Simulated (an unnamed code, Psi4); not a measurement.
# Timings for WS2F2: PBE, CCSD(T) and more

WS2F2 (SMILES [F][W]([F])(=[S])=[S]) has 5 atoms, and is taken here as neutral and with spin multiplicity 1. A run at the CCSD(T)/def2-TZVPP level (202 basis functions) finished in 2.1 min in the unnamed code, on 4 threads of an Arm Neoverse V1.

Neighbour distances: W–S 2.11 Å, W–F 1.84 Å. Single points, run with the unnamed code. Settings: core potential. Each one ran with 4 threads of an Arm Neoverse V1.

| Method | Basis | Energy (hartree) | Correlation energy (hartree) | HOMO–LUMO gap (eV) | Dipole (D) | Wall time | Notes |
| --- | --- | --- | --- | --- | --- | --- | --- |
| BLYP-D4 | def2-TZVPP (202 functions) | −1063.51631 | – | 2.75 | – | 1.9 s |  |
| revPBE-D4 | def2-TZVPP (202 functions) | −1063.39521 | – | 2.82 | – | 1.8 s |  |
| B97M-V | def2-TZVPP (202 functions) | −1063.23688 | – | 3.18 | – | 7.5 s |  |
| r²SCAN-D4 | def2-TZVPP (202 functions) | −1063.42529 | – | 3.09 | 0.70 | 6.0 s | also forces |
| HSE06-D4 | def2-TZVPP (202 functions) | −1063.00760 | – | 3.85 | – | 3.3 s |  |
| PBE0-D4 | def2-TZVPP (202 functions) | −1063.03002 | – | 4.61 | – | 2.7 s |  |
| r²SCAN0-D4 | def2-TZVPP (202 functions) | −1063.30531 | – | 4.80 | – | 5.5 s |  |
| B2PLYP | def2-TZVPP (202 functions) | −1063.04433 | – | – | – | 5.5 s | 12 frozen orbitals |
| MP2 | def2-QZVPP (335 functions) | −1062.14551 | −1.49705 | – | – | 12 s | 12 frozen orbitals |
| RPA@PBE | def2-TZVPP (202 functions) | −1062.48500 | −1.96116 | – | – | 5.0 s | 12 frozen orbitals |
| CCSD(T) | def2-TZVPP (202 functions) | −1062.00450 | −1.38876 | – | – | 2.1 min | 12 frozen orbitals |

With matching settings and hardware, B2PLYP/def2-TZVPP took about 2.8 times as long as BLYP-D4/def2-TZVPP, RPA@PBE/def2-TZVPP about 2.6 times and CCSD(T)/def2-TZVPP about 66 times. No ratio to BLYP-D4/def2-TZVPP is drawn for r²SCAN-D4/def2-TZVPP or MP2/def2-QZVPP, since the runs differ in settings.

Neighbour distances: W–S 2.11 Å, W–F 1.84 Å. Single points, run with Psi4 1.11. Settings: density fitting; core potential. Hardware for each run: 2 threads of an Intel Xeon Platinum 8259CL (Cascade Lake).

| Method | Basis | Energy (hartree) | Correlation energy (hartree) | HOMO–LUMO gap (eV) | Dipole (D) | Notes |
| --- | --- | --- | --- | --- | --- | --- |
| PBE-D4 | def2-TZVPP (202 functions) | −1063.04839 | – | 2.80 | 0.66 |  |
| r²SCAN-D4 | def2-TZVPP (202 functions) | −1063.42549 | – | 3.09 | 0.69 |  |
| ωB97M-V | def2-TZVPP (202 functions) | −1063.31393 | – | 8.64 | 0.56 |  |
| MP2 | def2-QZVPP (335 functions) | −1062.14510 | −1.49671 | – | – | 12 frozen orbitals; density fitting for correlation |
| CCSD(T) | def2-TZVPP (202 functions) | −1062.00538 | −1.38969 | – | – | 12 frozen orbitals; density fitting for correlation |

No ratio to PBE-D4/def2-TZVPP is drawn for the higher levels, since the runs differ in settings.

The CCSD(T)/def2-TZVPP (unnamed code) run was launched with `dft run in.yaml --threads 4 --pin off --events-out ev --progress --plain --max-ram 10444MiB`.

Times are wall-clock times, each measured once on a host shared with other jobs, which makes it rough. The unnamed code was a development build of December 2026, and later builds may differ in speed. Unless noted, its times include a search for a lower state from other starts. Results belong to these settings; their convergence is not shown here.
